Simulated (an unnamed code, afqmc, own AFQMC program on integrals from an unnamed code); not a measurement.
# How long does CCSDT(Q) take for HOBr?

HOBr has 3 atoms, and is taken here as neutral and with spin multiplicity 3, which need not be its ground state. A run at the CCSDT(Q)/cc-pVDZ level (46 basis functions) needed 13 s in the unnamed code, on 1 thread of an AMD EPYC 9R45 (Zen 5).

Neighbour distances: O–H 1.19 Å. No bond of normal length joins Br and HO, which come within 1.91 Å. The geometry need not be a minimum. Single points, run with the unnamed code.

| Method | Basis | Energy (hartree) | Correlation energy (hartree) | Wall time | Hardware | Notes |
| --- | --- | --- | --- | --- | --- | --- |
| PBE | cc-pVDZ (46 functions) | −2649.34281 | – | 3.5 s | 1 thread, AMD EPYC 9R45 (Zen 5) | unrestricted |
| B97M-V | cc-pVDZ (46 functions) | −2649.31260 | – | 12 s | 1 thread, AMD EPYC 9R45 (Zen 5) | unrestricted |
| r²SCAN | cc-pVDZ (46 functions) | −2649.75383 | – | 8.0 s | 1 thread, AMD EPYC 9R45 (Zen 5) | unrestricted |
| HF | cc-pVDZ (46 functions) | −2647.71922 | – | 0.93 s | 1 thread, AMD EPYC 9R45 (Zen 5) | unrestricted |
| B3LYP | cc-pVDZ (46 functions) | −2649.82908 | – | 3.0 s | 1 thread, AMD EPYC 9R45 (Zen 5) | unrestricted |
| PBE0 | cc-pVDZ (46 functions) | −2649.41885 | – | 2.7 s | 1 thread, AMD EPYC 9R45 (Zen 5) | unrestricted |
| ωB97M-V | cc-pVDZ (46 functions) | −2649.62306 | – | 8.5 s | 1 thread, AMD EPYC 9R45 (Zen 5) | unrestricted |
| PBE-QIDH | cc-pVDZ (46 functions) | −2649.01714 | – | 3.6 s | 1 thread, AMD EPYC 9R45 (Zen 5) | 15 frozen orbitals; unrestricted |
| MP2 | cc-pVDZ (46 functions) | −2647.96832 | −0.26140 | 3.2 s | 1 thread, AMD EPYC 9R45 (Zen 5) | 15 frozen orbitals; restricted open-shell; also forces |
| RPA@PBE | cc-pVDZ (46 functions) | −2648.15823 | −0.53738 | 4.0 s | 1 thread, AMD EPYC 9R45 (Zen 5) | 15 frozen orbitals; unrestricted |
| SC-NEVPT2(4,7) | cc-pVDZ (46 functions) | −2647.93073 | – | 1.7 s | 1 thread, AMD EPYC 9R45 (Zen 5) | frozen core; restricted open-shell; no search from other starts; also forces |
| CCSD(T) | cc-pVDZ (46 functions) | −2648.00593 | −0.28671 | 4.9 s | 1 thread, AMD EPYC 9R45 (Zen 5) | 15 frozen orbitals; unrestricted |
| CCSD(T) | def2-TZVPP (93 functions) | −2648.16820 | −0.39155 | 12 s | 1 × NVIDIA H100 + 1 thread, AMD EPYC 7R13 (Zen 3) | 15 frozen orbitals; unrestricted |
| CCSDT | STO-3G (24 functions) | −2619.01933 | −0.04957 | 1.1 s | 1 thread, AMD EPYC 9R45 (Zen 5) | 15 frozen orbitals; restricted open-shell; also forces |
| CCSDT(Q) | cc-pVDZ (46 functions) | −2648.00713 | −0.28791 | 13 s | 1 thread, AMD EPYC 9R45 (Zen 5) | 15 frozen orbitals; unrestricted |

No ratio to PBE/cc-pVDZ is drawn for the higher levels, because of different hardware or settings or searches for a lower state. CCSDT(Q)/cc-pVDZ lies 1.20 millihartree below CCSD(T)/cc-pVDZ.

The geometry is the same as above. Single point, computed with afqmc (an in-house AFQMC program). Settings: cc-pVTZ (87 functions); unrestricted; 14 correlated electrons; integrals made beforehand. AFQMC/CISD (phaseless, with the CISD trial state; statistical error 0.19 millihartree) result: energy −2648.21120 hartree.

The CCSDT(Q)/cc-pVDZ run was launched with `dft run in.yaml --threads 1 --pin off --events-out ev --progress --plain --max-ram 2393MiB`.

Each time is the wall time of a single run on a shared host, where other jobs can slow it. Other jobs may have used the GPU too. The unnamed code was a development build of December 2026, and later builds may differ in speed. Unless noted, its times include a search for a lower state from other starts. The results hold for the settings shown, and need not be converged.
